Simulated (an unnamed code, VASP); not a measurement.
Timings for SnC50H36: HSE06

The system is a wire of composition SnC50H36. A run at the HSE06 level (87 atoms, 1×1×1 k mesh) finished in 12 min in VASP, with 4 MPI ranks on an Intel Xeon Platinum 8375C (Ice Lake).

Starting cell: 87 atoms, edges of 18.200, 18.200 and 7.539 Å, angles of 90°. Relaxation of the atoms, computed with the unnamed code. Further output: populations. Settings: plane waves to 420 eV with PAW; a 1×1×2 k mesh; no spin polarisation; PBEsol. Result: gap 2.07 eV.

Cell: 87 atoms, edges of 18.200, 18.200 and 7.539 Å, angles of 90°. Its atoms' positions may differ from those above. Single point with forces and stress, computed with VASP 6.6.1. Settings: plane waves to 520 eV with PAW (C, H, Sn_d); a 1×1×1 k mesh; no spin polarisation. HSE06 (PRECFOCK = Fast) took 12 min with 4 MPI ranks on an Intel Xeon Platinum 8375C (Ice Lake). Result: gap 2.68 eV, largest force 1.798 eV/Å.

The forces show that the atoms are well away from equilibrium. The time of HSE06 includes a first step with PBE, which took 3.9 min.

Each step of the HSE06 run was launched with:
    mpirun -np 4 vasp_gam > vasp.out

Each time is the wall time of a single run on a host shared with other jobs, which makes it rough. The unnamed code was a development build of December 2026. Gaps lie between the cell's highest filled and lowest empty level on the k mesh. The 1×1×1 mesh is coarse, and a denser one would cost more. Results belong to these settings; their convergence is not shown here.
